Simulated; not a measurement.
# The cost of calculations on CHClS2

CHClS2 (SMILES Cl.S=C=S) has 5 atoms, and is taken here as neutral and with spin multiplicity 1. A run at the CCSD(T)/def2-TZVPPD level (207 basis functions) finished in 10 s, on 4 threads of an Intel Xeon 6975P-C (Granite Rapids).

Neighbour distances: C–S 1.54 to 1.55 Å, Cl–H 1.29 Å. No bond of normal length joins HCl and CS2, which come within 2.58 Å. Single points, run with an electronic-structure code. Each run used 4 threads of an Intel Xeon 6975P-C (Granite Rapids).

| Method | Basis | Energy (hartree) | Correlation energy (hartree) | HOMO–LUMO gap (eV) | Wall time | Notes |
| --- | --- | --- | --- | --- | --- | --- |
| BLYP-D4 | def2-TZVPPD (207 functions) | −1295.36110 | – | – | 0.90 s |  |
| PBE-D4 | def2-TZVPPD (207 functions) | −1294.79069 | – | – | 0.75 s |  |
| B97M-V | def2-TZVPPD (207 functions) | −1295.03684 | – | – | 2.4 s |  |
| r²SCAN-D4 | def2-TZVPPD (207 functions) | −1295.25181 | – | – | 1.4 s |  |
| HF | STO-3G (33 functions) | −1278.86028 | – | – | 0.10 s |  |
| B3LYP-D4 | def2-TZVPPD (207 functions) | −1295.41298 | – | – | 1.1 s |  |
| PBE0-D4 | def2-TZVPPD (207 functions) | −1294.87913 | – | 5.75 | 1.2 s |  |
| ωB97M-V | def2-TZVPPD (207 functions) | −1295.27154 | – | – | 2.5 s |  |
| B2PLYP | def2-TZVPPD (207 functions) | −1294.94520 | – | – | 2.0 s | 16 frozen orbitals |
| MP2 | def2-QZVPPD (333 functions) | −1293.85468 | −0.76224 | – | 4.7 s | 16 frozen orbitals |
| CCSD(T) | def2-TZVPPD (207 functions) | −1293.83981 | −0.78235 | – | 10 s | 16 frozen orbitals |

On like hardware and at like settings, ωB97M-V/def2-TZVPPD took about 1.1 times as long as B97M-V/def2-TZVPPD, B2PLYP/def2-TZVPPD about 0.83 times and CCSD(T)/def2-TZVPPD about 4.2 times. A ratio under one can come from fewer iterations or a quieter host. No ratio to B97M-V/def2-TZVPPD is drawn for MP2/def2-QZVPPD, since the runs differ in settings.

The CCSD(T)/def2-TZVPPD run was launched with `dft run in.yaml --threads 4 --pin off --events-out ev --progress --plain --max-ram 9574MiB`.

Times are wall-clock times, each measured once on a shared host, where other jobs can slow it. The program was a development build of December 2026, and later builds may differ in speed. Unless noted, its times include a search for a lower state from other starts. The results hold for the settings shown, and need not be converged.
